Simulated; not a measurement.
# What PBE and CCSD(T) cost for C7H4O5W

C7H4O5W has 17 atoms, and is taken here as neutral and with spin multiplicity 1. A run at the CCSD(T)/def2-SVP level (220 basis functions) finished in 8.5 s, on one NVIDIA H100 GPU and 2 threads of an AMD EPYC 7R13 (Zen 3), building on an earlier run.

Neighbour distances: W–C 2.02 to 2.45 Å, C–O 1.15 Å, C–C 1.39 Å, C–H 1.09 Å. Single points, run with an electronic-structure code. Settings: no search from other starts; core potential. Each run used one NVIDIA H100 GPU and 2 threads of an AMD EPYC 7R13 (Zen 3).

| Method | Basis | Energy (hartree) | Correlation energy (hartree) | HOMO–LUMO gap (eV) | Dipole (D) | Wall time | Notes |
| --- | --- | --- | --- | --- | --- | --- | --- |
| PBE-D4 | def2-TZVP (436 functions) | −712.12861 | – | 3.11 | 2.74 | 5.5 s | density fitting; started from an earlier run; also forces |
| r²SCAN-D4 | def2-TZVP (436 functions) | −712.48343 | – | 3.37 | – | 4.6 s | density fitting; started from an earlier run |
| HF | def2-TZVP (436 functions) | −708.44707 | – | 10.00 | 3.40 | 3.9 s | density fitting; started from an earlier run; also forces |
| PBE0-D3(BJ)-ATM | def2-TZVPP (484 functions) | −712.04172 | – | – | 2.92 | 6.5 s | density fitting; also forces |
| MP2 | def2-TZVP (436 functions) | −711.15433 | −2.70685 | – | – | 3.7 s | 12 frozen orbitals; started from an earlier run |
| RPA@PBE | def2-TZVP (436 functions) | −712.22567 | −3.94830 | – | – | 6.5 s | 12 frozen orbitals; started from an earlier run |
| CCSD(T) | def2-SVP (220 functions) | −709.93619 | −2.28482 | – | – | 8.5 s | 12 frozen orbitals; started from an earlier run |

No ratio to PBE-D4/def2-TZVP is drawn for the higher levels, since the runs differ in settings.

The CCSD(T)/def2-SVP run was launched with `dft run in.yaml --threads 2 --pin off --events-out ev --progress --plain --max-ram 32768MiB --backend cuda --devices 0, --max-vram 18GiB`.

Each time is the wall time of a single run on a shared host, where other jobs can slow it. Other jobs may have used the GPU too. The times of the program are those of a development build of December 2026. Results belong to these settings; their convergence is not shown here.
